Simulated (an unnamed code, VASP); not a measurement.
GeS2 at 7 levels of theory: results, times and hardware

The system is a slab of composition GeS2. A run at the HSE06 level (3 atoms, 6×6×1 k mesh) needed 28 s in the unnamed code, on one NVIDIA H100 GPU and 2 threads of an AMD EPYC 7R13 (Zen 3).

Cell: 3 atoms, edges of 3.419, 3.419 and 29.230 Å, angles of 90°, 90° and 120°. Single points with forces and stress, run with the unnamed code. Settings: no spin polarisation.

Method  Basis        k mesh   Gap (eV)  Largest force (eV/Å)  Wall time  Hardware                                            Notes
PBE     PAW, 420 eV  6×6×1    0.78      0.304                 1.2 s      4 threads, Arm Neoverse V1
r²SCAN  PAW, 500 eV  12×12×1  1.06      0.001                 8.2 s      2 threads, AMD EPYC 7R13 (Zen 3)                    also bands on a path
HF      PAW, 420 eV  6×6×1    7.36      0.761                 35 s       1 × NVIDIA H100 + 2 threads, AMD EPYC 7R13 (Zen 3)  also bands on a path and fields on a grid
HSE06   PAW, 420 eV  6×6×1    1.55      0.215                 28 s       1 × NVIDIA H100 + 2 threads, AMD EPYC 7R13 (Zen 3)  also bands on a path
PBE0    PAW, 420 eV  6×6×1    2.24      0.240                 28 s       1 × NVIDIA H100 + 2 threads, AMD EPYC 7R13 (Zen 3)  also bands on a path and fields on a grid

No ratio to PBE is drawn for r²SCAN, HSE06 or PBE0, since the runs differ in hardware and settings. From PBE to HSE06 the gap goes from 0.78 to 1.55 eV.

The cell is the same as above. Single points with forces and stress, computed with VASP 6.6.1. Settings: a 6×6×1 k mesh; no spin polarisation.

Method   Basis                  Gap (eV)  Largest force (eV/Å)  Hardware                                 Notes
PBE      PAW (Ge_d, S), 410 eV  0.78      0.331                 1 MPI rank, Intel Xeon (Emerald Rapids)  also fields on a grid
r²SCAN   PAW (Ge_d, S), 450 eV  1.06      0.021                 1 MPI rank, Intel Xeon
r²SCANh  PAW (Ge_d, S), 450 eV  1.59      0.179                 1 MPI rank, AMD EPYC (Zen 3)

The starting cell is the same as above. Relaxation of the atoms and part of the cell, computed with the unnamed code. Settings: plane waves to 420 eV with PAW; a 6×6×1 k mesh; no spin polarisation. HSE06 took 67 s on one NVIDIA H100 GPU and 2 threads of an AMD EPYC 7R13 (Zen 3). Result: gap 1.60 eV.

Another structure of this composition, at the start: 3 atoms, edges of 3.383, 3.383 and 29.634 Å, angles of 90°, 90° and 120°. Relaxations of the atoms and part of the cell, run with the unnamed code. Settings: a 12×12×1 k mesh; no spin polarisation. Each one ran with one NVIDIA H100 GPU and 2 threads of an AMD EPYC 7R13 (Zen 3).

Method  Basis        Gap (eV)  Wall time  Notes
LDA     PAW, 420 eV  none      8.4 s      also fields on a grid
r²SCAN  PAW, 500 eV  none      6.7 s

No ratio is drawn from the two times, since the runs differ in settings.

Each step of the r²SCANh run was launched with:
    mpirun -np 1 vasp_std > vasp.out

Times are wall-clock times, each measured once on a host shared with other jobs, which makes it rough. Other jobs may have used the GPU too. The times of the unnamed code are those of a development build of December 2026. Gaps lie between the cell's highest filled and lowest empty level on the k mesh. The results hold for the settings shown, and need not be converged.
